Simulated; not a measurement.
How long does CCSD(T) take for C2H3Si?

C2H3Si has 6 atoms, and is taken here as neutral and with spin multiplicity 2. A run at the CCSD(T)/def2-TZVPP level (146 basis functions) finished in 36 s, on 2 threads of an Arm Neoverse V2. Every run below took under a minute.

Neighbour distances: Si–C 1.69 Å, C–C 1.45 Å, C–H 1.10 Å. Single points, run with an electronic-structure code. Settings: def2-TZVPP (146 functions); unrestricted. Each run used 2 threads of an Arm Neoverse V2.

Method     Energy (hartree)  Correlation energy (hartree)  Wall time  Notes
PBE-D4     −367.16297        –                             8.0 s
r²SCAN-D4  −367.33765        –                             16 s
B3LYP-D4   −367.44478        –                             7.5 s
PBE0-D4    −367.19446        –                             7.0 s
ωB97M-V    −367.35515        –                             26 s
CCSD(T)    −366.78740        −0.45306                      36 s       7 frozen orbitals

No ratio to PBE-D4 is drawn for the higher levels, because of different settings or searches for a lower state. ⟨S²⟩ of the unrestricted determinant reaches 1.09, against 0.75 for a pure spin state. The T1 diagnostic reaches 0.058, so coupled cluster is less dependable here than usual.

The CCSD(T) run was launched with:
    dft run in.yaml --threads 2 --pin off --events-out ev --progress --plain --max-ram 4352MiB

Each time is the wall time of a single run on a host shared with other jobs, which makes it rough. The times of the program are those of a development build of December 2026. Unless noted, its times include a search for a lower state from other starts. The results hold for the settings shown, and need not be converged.
